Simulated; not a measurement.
# How long does BCCD take for Ga2N?

Ga2N has 3 atoms, and is taken here as neutral and with spin multiplicity 6, which need not be its ground state. A run at the BCCD/def2-SVP level (78 basis functions) needed 12 s, on 1 thread of an Intel Xeon Platinum 8488C (Sapphire Rapids).

Neighbour distances: Ga–N 1.90 to 1.92 Å. Single points, computed with an electronic-structure code. Settings: unrestricted. Each run used 1 thread of an Intel Xeon Platinum 8488C (Sapphire Rapids).

| Method | Basis | Energy (hartree) | Correlation energy (hartree) | Dipole (D) | Wall time | Notes |
| --- | --- | --- | --- | --- | --- | --- |
| PBE | cc-pVDZ (68 functions) | −3903.47704 | – | – | 18 s |  |
| B97M-V | cc-pVDZ (68 functions) | −3903.35637 | – | – | 62 s |  |
| r²SCAN | cc-pVDZ (68 functions) | −3904.07075 | – | 0.12 | 40 s | also forces |
| HF | cc-pVDZ (68 functions) | −3900.70289 | – | – | 15 s |  |
| B3LYP | cc-pVDZ (68 functions) | −3904.21033 | – | – | 38 s |  |
| r²SCANh | cc-pVDZ (68 functions) | −3904.04384 | – | – | 66 s |  |
| ωB97M-V | cc-pVDZ (68 functions) | −3903.87890 | – | 5.33 | 15 s | also forces |
| B2PLYP | cc-pVDZ (68 functions) | −3903.22267 | – | – | 11 s | 29 frozen orbitals |
| RPA@PBE | cc-pVDZ (68 functions) | −3900.99888 | −0.42496 | – | 20 s | 29 frozen orbitals |
| BCCD | def2-SVP (78 functions) | −3900.40304 | −0.18231 | – | 12 s | 29 frozen orbitals; no search from other starts; also forces |

No ratio to PBE/cc-pVDZ is drawn for the higher levels, because of different settings or searches for a lower state.

The BCCD/def2-SVP run was launched with `dft run in.yaml --threads 1 --pin off --events-out ev --progress --plain --max-ram 2393MiB`.

Each time is the wall time of a single run on a shared host, where other jobs can slow it. The times of the program are those of a development build of December 2026. Unless noted, its times include a search for a lower state from other starts. Results belong to these settings; their convergence is not shown here.
